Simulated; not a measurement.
Cu3O4: results and run times by method

Cu3O4 has 7 atoms, and is taken here with a charge of +1 and with spin multiplicity 1. A run at the HSE06-D4/def2-TZVP level (259 basis functions) needed 19 s, on 4 threads of an Arm Neoverse V1, building on an earlier run.

Neighbour distances: Cu–Cu 2.56 Å, Cu–O 1.79 to 1.88 Å, O–O 1.35 Å. Single points, computed with an electronic-structure code. Settings: def2-TZVP (259 functions); no search from other starts. Hardware for each run: 4 threads of an Arm Neoverse V1.

Method    Energy (hartree)  HOMO–LUMO gap (eV)  Wall time  Notes
PBE-D4    −5221.22515       0.40                6.5 s      started from an earlier run
HSE06-D4  −5221.04671       1.10                19 s       started from an earlier run
PBE0-D4   −5221.06513       1.83                39 s

No ratio to PBE-D4 is drawn for HSE06-D4 or PBE0-D4, because of different settings or a start from an earlier run.

The HSE06-D4 run was launched with:
    dft run in.yaml --threads 4 --pin off --events-out ev --progress --plain --max-ram 4787MiB

Times are wall-clock times, each measured once on a host shared with other jobs, which makes it rough. The program was a development build of December 2026, and later builds may differ in speed. Results belong to these settings; their convergence is not shown here.
